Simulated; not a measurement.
BSnSiH6Cl: results and run times by method

BSnSiH6Cl (SMILES [BH3-][Sn+]([SiH3])[Cl]) has 10 atoms, and is taken here as neutral and with spin multiplicity 1. A run at the CCSD(T)/def2-SVP level (106 basis functions) needed 11 s, on 2 threads of an AMD EPYC 7R43 (Zen 3). Every run below took under a minute.

Neighbour distances include: Sn–Cl 2.39 Å, Sn–Si 2.62 Å, B–Sn 2.22 Å, Si–H 1.49 Å. Single points, computed with an electronic-structure code. Settings: core potential. Each one ran with 2 threads of an AMD EPYC 7R43 (Zen 3).

Method   Basis                       Energy (hartree)  Correlation energy (hartree)  HOMO–LUMO gap (eV)  Dipole (D)  Wall time  Notes
PBE0     def2-TZVPD (236 functions)  −992.19171        –                             4.26                2.95        12 s       also forces
MP2      def2-TZVPP (249 functions)  −990.76376        −0.76335                      –                   –           7.8 s      15 frozen orbitals
CCSD(T)  def2-SVP (106 functions)    −990.22175        −0.51984                      –                   –           11 s       15 frozen orbitals

No ratio to PBE0/def2-TZVPD is drawn for MP2/def2-TZVPP or CCSD(T)/def2-SVP, since the runs differ in settings.

Another geometry was used too. Neighbour distances include: Sn–Cl 2.39 Å, Sn–Si 2.69 Å, B–Sn 2.47 Å, Si–H 1.47 to 1.48 Å. Single point, computed with an electronic-structure code. Settings: def2-SVP (106 functions); no search from other starts; core potential. r²SCAN-D4 took 2.4 s on 2 threads of an AMD EPYC 7R43 (Zen 3). Result: energy −992.19738 hartree, HOMO–LUMO gap 2.47 eV.

The CCSD(T)/def2-SVP run was launched with:
    dft run input.yaml --threads 2 --pin off --max-ram 4350MiB --events-out events.jsonl --progress --plain --runs-dir runs

Times are wall-clock times, each measured once on a host shared with other jobs, which makes it rough. The times of the program are those of a development build of December 2026. Unless noted, its times include a search for a lower state from other starts. Results belong to these settings; their convergence is not shown here.
